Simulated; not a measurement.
# How long does CCSD(T) take for MgSi2H5?

MgSi2H5 has 8 atoms, and is taken here with a charge of +1 and with spin multiplicity 1. A run at the CCSD(T)/def2-TZVPP level (186 basis functions) took 53 s, on 2 threads of an Intel Xeon Platinum 8259CL (Cascade Lake). Every run below took under a minute.

Neighbour distances: Si–Si 2.21 Å, Mg–Si 2.68 Å, Si–H 1.48 to 1.73 Å, Mg–H 1.67 Å. Single points, computed with an electronic-structure code. Settings: def2-TZVPP (186 functions). Each one ran with 2 threads of an Intel Xeon Platinum 8259CL (Cascade Lake).

| Method | Energy (hartree) | Correlation energy (hartree) | HOMO–LUMO gap (eV) | Wall time | Notes |
| --- | --- | --- | --- | --- | --- |
| PBE-D4 | −781.33998 | – | – | 3.0 s |  |
| r²SCAN-D4 | −781.68184 | – | – | 6.0 s |  |
| B3LYP-D4 | −781.84294 | – | – | 4.4 s |  |
| PBE0-D4 | −781.41636 | – | 4.53 | 5.5 s |  |
| ωB97M-V | −781.69442 | – | – | 15 s |  |
| CCSD(T) | −780.60643 | −0.49962 | – | 53 s | 11 frozen orbitals |

On like hardware and at like settings, r²SCAN-D4 took about 2.0 times as long as PBE-D4, ωB97M-V about 5.0 times and CCSD(T) about 18 times.

The CCSD(T) run was launched with `dft run in.yaml --threads 2 --pin off --events-out ev --progress --plain --max-ram 4352MiB`.

Times are wall-clock times, each measured once on a host shared with other jobs, which makes it rough. The times of the program are those of a development build of December 2026. Unless noted, its times include a search for a lower state from other starts. Results belong to these settings; their convergence is not shown here.
